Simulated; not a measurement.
# What HF and r²SCAN cost for Ga2GeH3

Ga2GeH3 (SMILES [GaH+][GeH-][GaH+]) has 6 atoms, and is taken here with a charge of +1 and with spin multiplicity 1. A run at the r²SCAN-D4/def2-SVP level (111 basis functions) needed 2.0 s, on 2 threads of an Arm Neoverse V2.

Neighbour distances: Ga–Ge 2.62 Å, Ge–H 1.62 Å, Ga–H 1.70 Å. Single points, computed with an electronic-structure code. Hardware for each run: 2 threads of an Arm Neoverse V2.

| Method | Basis | Energy (hartree) | HOMO–LUMO gap (eV) | Wall time | Notes |
| --- | --- | --- | --- | --- | --- |
| r²SCAN-D4 | def2-SVP (111 functions) | −5927.45067 | 3.11 | 2.0 s | no search from other starts |
| HF | STO-3G (57 functions) | −5854.96446 | – | 1.8 s |  |

No ratio is drawn from the two times, since the runs differ in settings.

The r²SCAN-D4/def2-SVP run was launched with `dft run input.yaml --threads 2 --pin off --max-ram 4350MiB --events-out events.jsonl --progress --plain --runs-dir runs`.

Each time is the wall time of a single run on a host shared with other jobs, which makes it rough. The program was a development build of December 2026, and later builds may differ in speed. Unless noted, its times include a search for a lower state from other starts. Results belong to these settings; their convergence is not shown here.
